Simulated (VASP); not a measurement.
# How long does HSE06 take for BeSi15C16H?

The system is a supercell of composition BeSi15C16H with a charge of −1 per cell. A run at the HSE06 level (33 atoms, 1×1×1 shifted k mesh) finished in 3.4 min in VASP, with 1 MPI rank on an AMD EPYC (Zen 5).

Cell: 33 atoms, edges of 6.188, 6.188 and 10.129 Å, angles of 90°, 90° and 120°, 10.18 Å³ per atom. Single points with forces and stress, run with VASP 6.6.1. Settings: no spin polarisation. Hardware for each run: 1 MPI rank on an AMD EPYC (Zen 5).

| Method | Basis | k mesh | Largest force (eV/Å) | Wall time | Notes |
| --- | --- | --- | --- | --- | --- |
| PBE | PAW (Be, C, H, Si), 520 eV | 1×1×1 | 3.959 | 42 s |  |
| r²SCAN | PAW (Be, C, H, Si), 580 eV | 1×1×1 shifted | 0.410 | 3.8 min | symmetry off |
| HSE06 | PAW (Be, C, H, Si), 520 eV | 1×1×1 shifted | 0.284 | 3.4 min | PRECFOCK = Fast; symmetry off |

No ratio to PBE is drawn for r²SCAN or HSE06, since the runs differ in settings. The times of r²SCAN and HSE06 include a first step with PBE, which took 64 s and 56 s.

Each step of the HSE06 run was launched with `mpirun -np 1 vasp_std > vasp.out`.

Each time is the wall time of a single run on a host shared with other jobs, which makes it rough. The 1×1×1 mesh is coarse, and a denser one would cost more. The results hold for the settings shown, and need not be converged.
